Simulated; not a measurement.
# How long does CCSD(T) take for C3H7BOS?

C3H7BOS (SMILES [BH2-]1[SH+]C2COC12) has 13 atoms, and is taken here as neutral and with spin multiplicity 1. A run at the CCSD(T)/def2-SVP level (123 basis functions) finished in 12 s, on 2 threads of an Intel Xeon Platinum 8375C (Ice Lake). Every run below took under a minute.

Neighbour distances include: C–S 1.88 Å, B–S 2.28 Å, C–O 1.43 to 1.47 Å, C–C 1.53 to 1.54 Å. Single points, run with an electronic-structure code. Hardware for each run: 2 threads of an Intel Xeon Platinum 8375C (Ice Lake).

| Method | Basis | Energy (hartree) | Correlation energy (hartree) | Wall time | Notes |
| --- | --- | --- | --- | --- | --- |
| MP2 | def2-TZVPP (295 functions) | −615.78562 | −1.02440 | 7.5 s | 10 frozen orbitals |
| CCSD(T) | def2-SVP (123 functions) | −615.28586 | −0.90967 | 12 s | 10 frozen orbitals |

No cost ratio is given, since the runs differ in settings.

Another geometry was used too. Neighbour distances include: C–S 1.84 Å, B–S 2.14 Å, C–O 1.42 to 1.45 Å, C–C 1.52 to 1.53 Å. Single point, computed with an electronic-structure code. Settings: def2-SVP (123 functions); no search from other starts. r²SCAN-D4 took 2.0 s on 2 threads of an Intel Xeon Platinum 8375C (Ice Lake). Result: energy −616.27299 hartree, HOMO–LUMO gap 4.31 eV.

The CCSD(T)/def2-SVP run was launched with `dft run input.yaml --threads 2 --pin off --max-ram 5220MiB --events-out events.jsonl --progress --plain --runs-dir runs`.

Each time is the wall time of a single run on a shared host, where other jobs can slow it. The program was a development build of December 2026, and later builds may differ in speed. Unless noted, its times include a search for a lower state from other starts. The results hold for the settings shown, and need not be converged.
